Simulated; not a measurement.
# Ca6O5: results and run times by method

Ca6O5 has 11 atoms, and is taken here as neutral and with spin multiplicity 1. A run at the RPA@PBE/def2-SVP level (214 basis functions) needed 14 s, on 4 threads of an AMD EPYC 7B13 (Zen 3), building on an earlier run.

Neighbour distances: Ca–Ca 3.17 to 4.31 Å, Ca–O 2.05 to 2.35 Å, O–O 1.53 Å. Single points, run with an electronic-structure code. Settings: no search from other starts. Each one ran with 4 threads of an AMD EPYC 7B13 (Zen 3).

| Method | Basis | Energy (hartree) | Correlation energy (hartree) | HOMO–LUMO gap (eV) | Wall time | Notes |
| --- | --- | --- | --- | --- | --- | --- |
| PBE-D4 | def2-SVP (214 functions) | −4439.63648 | – | 0.86 | 5.5 s | started from an earlier run |
| r²SCAN-D4 | def2-TZVP (371 functions) | −4441.87423 | – | 0.99 | 21 s | started from an earlier run |
| HF | 6-31G (207 functions) | −4434.99464 | – | 3.91 | 6.5 s |  |
| B3LYP-D4 | 6-31G (207 functions) | −4441.97305 | – | 1.49 | 11 s |  |
| PBE0-D4 | def2-SVP (214 functions) | −4439.86231 | – | 1.71 | 9.5 s | started from an earlier run |
| MP2 | def2-SVP (214 functions) | −4436.20216 | −1.73888 | – | 12 s | 35 frozen orbitals; started from an earlier run |
| RPA@PBE | def2-SVP (214 functions) | −4436.92292 | −2.62765 | – | 14 s | 35 frozen orbitals; started from an earlier run |

At the same numerical settings on the same kind of machine, B3LYP-D4/6-31G took about 1.7 times as long as HF/6-31G. No ratio to HF/6-31G is drawn for PBE0-D4/def2-SVP, MP2/def2-SVP or RPA@PBE/def2-SVP, since the runs differ in settings.

The RPA@PBE/def2-SVP run was launched with `dft run in.yaml --threads 4 --pin off --events-out ev --progress --plain --max-ram 6963MiB`.

Times are wall-clock times, each measured once on a shared host, where other jobs can slow it. The times of the program are those of a development build of December 2026. Results belong to these settings; their convergence is not shown here.
